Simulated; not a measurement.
# Timings for K2MnAlC6N6: PBE and r²SCAN

The system is a crystal of composition K2MnAlC6N6. A run at the r²SCAN level (16 atoms, 4×4×4 k mesh) finished in 84 s, on 1 thread of an Intel Xeon Platinum 8488C (Sapphire Rapids). Every run below took under five minutes.

Cell: 16 atoms, space group Fm-3m, edges of 7.133 Å, angles of 60°, 16.04 Å³ per atom. Single points with forces and stress, run with an electronic-structure code. Settings: no spin polarisation. Hardware for each run: 1 thread of an Intel Xeon Platinum 8488C (Sapphire Rapids).

| Method | Basis | k mesh | Gap (eV) | Pressure (GPa) | Largest force (eV/Å) | Wall time | Notes |
| --- | --- | --- | --- | --- | --- | --- | --- |
| PBE | PAW, 420 eV | 2×2×2 | 2.84 | 0.0 | 0.018 | 2.8 s |  |
| r²SCAN | PAW, 500 eV | 4×4×4 | 3.23 | −2.4 | 0.832 | 84 s | also bands on a path, DOS and populations |

No cost ratio is given, since the runs differ in settings.

The r²SCAN run was launched with `dft run input.yaml --threads 1 --pin off --max-ram 2560MiB --backend cpu --events-out ev --progress --plain --runs-dir out`.

Each time is the wall time of a single run on a host shared with other jobs, which makes it rough. The program was a development build of December 2026, and later builds may differ in speed. Gaps are read on the k mesh, which can miss the band edges. Results belong to these settings; their convergence is not shown here.
